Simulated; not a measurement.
# How long does MP2 take for CH4AlN?

CH4AlN has 7 atoms, and is taken here with a charge of −1 and with spin multiplicity 2. A run at the MP2/def2-mTZVP level (72 basis functions) finished in 1.5 s, on 2 threads of an Arm Neoverse V2. Every run below took under ten seconds.

Neighbour distances include: Al–N 1.72 Å, Al–C 1.92 Å, C–N 1.51 Å, Al–H 1.57 Å. Single point with forces, run with an electronic-structure code. Settings: def2-mTZVP (72 functions); unrestricted. MP2 (7 frozen orbitals) took 1.5 s on 2 threads of an Arm Neoverse V2. Result: energy −336.84102 hartree, correlation energy −0.36856 hartree.

Another geometry was used too. Neighbour distances include: Al–N 1.99 Å, Al–C 2.11 Å, C–N 1.23 Å, Al–H 1.24 Å. No bond of normal length joins CH3AlN and H, which come within 1.41 Å. The geometry need not be a minimum. Single point, run with an electronic-structure code. Settings: ANO-RCC-VTZP (150 functions); restricted open-shell; no search from other starts. ωB97X took 8.5 s on 2 threads of an Arm Neoverse V2. Result: energy −337.98350 hartree.

The MP2/def2-mTZVP run was launched with `dft run in.yaml --threads 2 --pin off --events-out ev --progress --plain --max-ram 4352MiB`.

Times are wall-clock times, each measured once on a shared host, where other jobs can slow it. The program was a development build of December 2026, and later builds may differ in speed. Unless noted, its times include a search for a lower state from other starts. Results belong to these settings; their convergence is not shown here.
